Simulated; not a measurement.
# GeSbH3F: results and run times by method

GeSbH3F has 6 atoms, and is taken here with a charge of +1 and with spin multiplicity 3, which need not be its ground state. A run at the r²SCAN-D4/def2-SVP level (87 basis functions) finished in 8.1 s, on 1 thread of an Intel Xeon at 2.5 GHz (Skylake/Cascade Lake). Every run below took under ten seconds.

Neighbour distances: Ge–Sb 3.03 Å, Ge–F 1.76 Å, Sb–H 1.71 to 1.73 Å. No bond of normal length joins GeSbH2F and H, which come within 1.96 Å. Single points, run with an electronic-structure code. Settings: unrestricted. Each run used 1 thread of an Intel Xeon at 2.5 GHz (Skylake/Cascade Lake).
- r²SCAN-D4 (def2-SVP, 87 functions; no search from other starts; core potential): 8.1 s; energy −2418.23888 hartree
- HF (STO-3G, 53 functions): 6.0 s; energy −8402.58877 hartree

No ratio is drawn from the two times, since the runs differ in settings.

The r²SCAN-D4/def2-SVP run was launched with `dft run input.yaml --threads 1 --pin off --max-ram 2610MiB --events-out events.jsonl --progress --plain --runs-dir runs`.

Times are wall-clock times, each measured once on a shared host, where other jobs can slow it. The times of the program are those of a development build of December 2026. Unless noted, its times include a search for a lower state from other starts. Results belong to these settings; their convergence is not shown here.
